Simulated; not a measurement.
NdCo2Si2 at 3 levels of theory: results, times and hardware

The system is a crystal of composition NdCo2Si2. A run at the r²SCAN level (5 atoms, 6×6×6 k mesh) needed 34 s, on 4 threads of an Intel Xeon at 2.7 GHz. Every run below took under a minute.

Cell: 5 atoms, space group I4/mmm, edges of 5.852 Å, angles of 141.7°, 141.7° and 55.3°, 15.31 Å³ per atom. Single points with forces, stress and populations, run with an electronic-structure code. Settings: a 6×6×6 k mesh; spin-polarised. Hardware for each run: 4 threads of an Intel Xeon at 2.7 GHz.

Method    Basis        Gap (eV)  Pressure (GPa)  Net moment (μB)  Wall time  Notes
PBE+U     PAW, 420 eV  none      0.2             3.57             18 s       U = 6 eV on Nd
PBEsol+U  PAW, 420 eV  none      −3.8            3.73             21 s       U = 6 eV on Nd
r²SCAN    PAW, 500 eV  none      −3.1            3.36             34 s

No ratio to PBE+U is drawn for r²SCAN, since the runs differ in settings.

The r²SCAN run was launched with:
    dft run input.yaml --threads 4 --pin off --max-ram 6144MiB --backend cpu --events-out ev --progress --plain --runs-dir out

Each time is the wall time of a single run on a host shared with other jobs, which makes it rough. The times of the program are those of a development build of December 2026. Some runs may not have reached the lowest state. The results hold for the settings shown, and need not be converged.
